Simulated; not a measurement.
# What HF and r²SCAN cost for Sn2Si2H3F

Sn2Si2H3F has 8 atoms, and is taken here as neutral and with spin multiplicity 1. A run at the r²SCAN-D4/def2-SVP level (117 basis functions) finished in 5.1 s, on 2 threads of an Intel Xeon Platinum 8259CL (Cascade Lake). Every run below took under ten seconds.

Neighbour distances: Sn–Si 2.57 to 3.02 Å, Si–F 1.68 Å, Si–H 1.55 Å. No bond of normal length joins Sn2Si2HF, H and H, which come within 2.30 Å. Single points, run with an electronic-structure code. Each one ran with 2 threads of an Intel Xeon Platinum 8259CL (Cascade Lake).

| Method | Basis | Energy (hartree) | HOMO–LUMO gap (eV) | Wall time | Notes |
| --- | --- | --- | --- | --- | --- |
| r²SCAN-D4 | def2-SVP (117 functions) | −1108.91889 | 0.45 | 5.1 s | no search from other starts; core potential |
| HF | STO-3G (80 functions) | −12597.26748 | – | 8.4 s |  |

No ratio is drawn from the two times, since the runs differ in settings.

The r²SCAN-D4/def2-SVP run was launched with `dft run input.yaml --threads 2 --pin off --max-ram 4350MiB --events-out events.jsonl --progress --plain --runs-dir runs`.

Times are wall-clock times, each measured once on a host shared with other jobs, which makes it rough. The program was a development build of December 2026, and later builds may differ in speed. Unless noted, its times include a search for a lower state from other starts. The results hold for the settings shown, and need not be converged.
